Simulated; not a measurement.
# How long does HSE06 take for Si16C15AsH?

The system is a supercell of composition Si16C15AsH. A run at the HSE06 level (33 atoms, 1×1×1 shifted k mesh) finished in 5.3 s, on one NVIDIA H100 GPU and 4 threads of an AMD EPYC 7R13 (Zen 3). Every run below took under ten seconds.

Cell: 33 atoms, edges of 6.156, 6.156 and 10.076 Å, angles of 90°, 90° and 120°, 10.02 Å³ per atom. Single points with forces, populations and analysis of states, computed with an electronic-structure code. Settings: a 1×1×1 shifted k mesh; no spin polarisation; symmetry off.

| Method | Basis | Gap (eV) | Largest force (eV/Å) | Wall time | Hardware |
| --- | --- | --- | --- | --- | --- |
| r²SCAN | PAW, 500 eV | 2.34 | 0.289 | 7.8 s | 4 threads, AMD EPYC 7R13 (Zen 3) |
| HSE06 | PAW, 420 eV | – | 0.222 | 5.3 s | 1 × NVIDIA H100 + 4 threads, AMD EPYC 7R13 (Zen 3) |

No cost ratio is given, since the runs differ in hardware and settings. At one k point in this cell, the results of HSE06 may be off.

The HSE06 run was launched with `dft run in.yaml --threads 4 --pin off --max-ram 42750MiB --runs-dir r --events-out ev --progress --plain --backend cuda --devices 0, --max-vram 37GiB`.

Each time is the wall time of a single run on a shared host, where other jobs can slow it. Other jobs may have used the GPU too. The times of the program are those of a development build of December 2026. Gaps lie between the cell's highest filled and lowest empty level on the k mesh. The 1×1×1 mesh is coarse, and a denser one would cost more. Results belong to these settings; their convergence is not shown here.
